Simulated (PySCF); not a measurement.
# How long does B97-2 take for C8H14F4?

C8H14F4 (SMILES CC(F)CCCC(C)C(F)(F)F) has 26 atoms, and is taken here as neutral and with spin multiplicity 1. An NMR calculation at the B97-2/6-31G* level (196 basis functions) finished in 41 s in PySCF, on 1 thread of an Arm Neoverse V1.

Neighbour distances: C–F 1.34 to 1.39 Å, C–C 1.52 to 1.53 Å, C–H 1.09 to 1.10 Å. NMR calculations, run with PySCF 2.14.0 (with in-house routines). Settings: 6-31G* (196 functions); density fitting. Hardware for each run: 1 thread of an Arm Neoverse V1.

| Method | Mean C shielding (ppm) | Mean H shielding (ppm) | HOMO–LUMO gap (eV) | Wall time |
| --- | --- | --- | --- | --- |
| PBE | 143.0 | 30.54 | 8.57 | 61 s |
| B97-2 | 147.8 | 30.77 | 10.92 | 41 s |

With matching settings and hardware, B97-2 took about 0.67 times as long as PBE. A ratio under one can come from fewer iterations or a quieter host.

Each time is the wall time of a single run on a host shared with other jobs, which makes it rough. Results belong to these settings; their convergence is not shown here.
